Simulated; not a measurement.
# How long does CCSD(T) take for C2H6N2?

C2H6N2 has 10 atoms, and is taken here with a charge of +1 and with spin multiplicity 2. A run at the CCSD(T)/def2-TZVPP level (208 basis functions) finished in 8.0 s, on one NVIDIA H100 GPU and 2 threads of an AMD EPYC 7R13 (Zen 3). Every run below took under a minute.

Neighbour distances: N–N 1.23 Å, C–N 1.46 Å, C–H 1.09 to 1.10 Å. Single points, computed with an electronic-structure code. Settings: unrestricted.

| Method | Basis | Energy (hartree) | Correlation energy (hartree) | Wall time | Hardware | Notes |
| --- | --- | --- | --- | --- | --- | --- |
| PBE-D4 | def2-TZVPP (208 functions) | −188.78703 | – | 2.7 s | 2 threads, AMD EPYC 7R13 (Zen 3) |  |
| r²SCAN-D4 | def2-TZVPP (208 functions) | −188.90429 | – | 4.8 s | 2 threads, AMD EPYC 7R13 (Zen 3) |  |
| B3LYP-D4 | def2-TZVPP (208 functions) | −189.02320 | – | 3.5 s | 2 threads, AMD EPYC 7R13 (Zen 3) |  |
| PBE0-D4 | def2-TZVPP (208 functions) | −188.78850 | – | 3.6 s | 2 threads, AMD EPYC 7R13 (Zen 3) |  |
| ωB97M-V | def2-TZVPP (208 functions) | −188.92069 | – | 10 s | 2 threads, AMD EPYC 7R13 (Zen 3) |  |
| B2PLYP | def2-TZVPP (208 functions) | −188.85338 | – | 9.0 s | 2 threads, AMD EPYC 7R13 (Zen 3) | 4 frozen orbitals |
| MP2 | def2-QZVPP (408 functions) | −188.57725 | −0.73843 | 6.0 s | 1 × NVIDIA H100 + 2 threads, AMD EPYC 7R13 (Zen 3) | 4 frozen orbitals |
| CCSD(T) | def2-TZVPP (208 functions) | −188.62222 | −0.79224 | 8.0 s | 1 × NVIDIA H100 + 2 threads, AMD EPYC 7R13 (Zen 3) | 4 frozen orbitals |

No ratio to PBE-D4/def2-TZVPP is drawn for the higher levels, because of different hardware or settings or searches for a lower state. ⟨S²⟩ of the unrestricted determinant reaches 1.08, against 0.75 for a pure spin state. The T1 diagnostic reaches 0.060, so coupled cluster is less dependable here than usual.

The CCSD(T)/def2-TZVPP run was launched with `dft run in.yaml --threads 2 --pin off --events-out ev --progress --plain --max-ram 22528MiB --backend cuda --devices 0, --max-vram 18GiB`.

Times are wall-clock times, each measured once on a host shared with other jobs, which makes it rough. Other jobs may have used the GPU too. The times of the program are those of a development build of December 2026. Unless noted, its times include a search for a lower state from other starts. The results hold for the settings shown, and need not be converged.
